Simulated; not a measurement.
# C2H2ClSi: results and run times by method

C2H2ClSi has 6 atoms, and is taken here with a charge of +1 and with spin multiplicity 1. A run at the CCSD(T)/def2-TZVPP level (174 basis functions) took 23 s, on 2 threads of an Intel Xeon 6975P-C (Granite Rapids).

Neighbour distances: C–Cl 1.56 to 1.62 Å, Si–C 1.70 Å, C–H 1.08 Å. Single points, computed with an electronic-structure code. Settings: def2-TZVPP (174 functions). Each run used 2 threads of an Intel Xeon 6975P-C (Granite Rapids).

| Method | Energy (hartree) | Correlation energy (hartree) | HOMO–LUMO gap (eV) | Wall time | Notes |
| --- | --- | --- | --- | --- | --- |
| PBE-D4 | −826.20653 | – | – | 1.6 s |  |
| r²SCAN-D4 | −826.51890 | – | – | 3.1 s |  |
| B3LYP-D4 | −826.66290 | – | – | 2.6 s |  |
| PBE0-D4 | −826.25114 | – | 3.26 | 2.8 s |  |
| ωB97M-V | −826.53551 | – | – | 6.5 s |  |
| CCSD(T) | −825.51019 | −0.69421 | – | 23 s | 12 frozen orbitals |

At the same numerical settings on the same kind of machine, r²SCAN-D4 took about 2.0 times as long as PBE-D4, ωB97M-V about 4.2 times and CCSD(T) about 15 times.

The CCSD(T) run was launched with `dft run in.yaml --threads 2 --pin off --events-out ev --progress --plain --max-ram 4352MiB`.

Each time is the wall time of a single run on a host shared with other jobs, which makes it rough. The program was a development build of December 2026, and later builds may differ in speed. Unless noted, its times include a search for a lower state from other starts. Results belong to these settings; their convergence is not shown here.
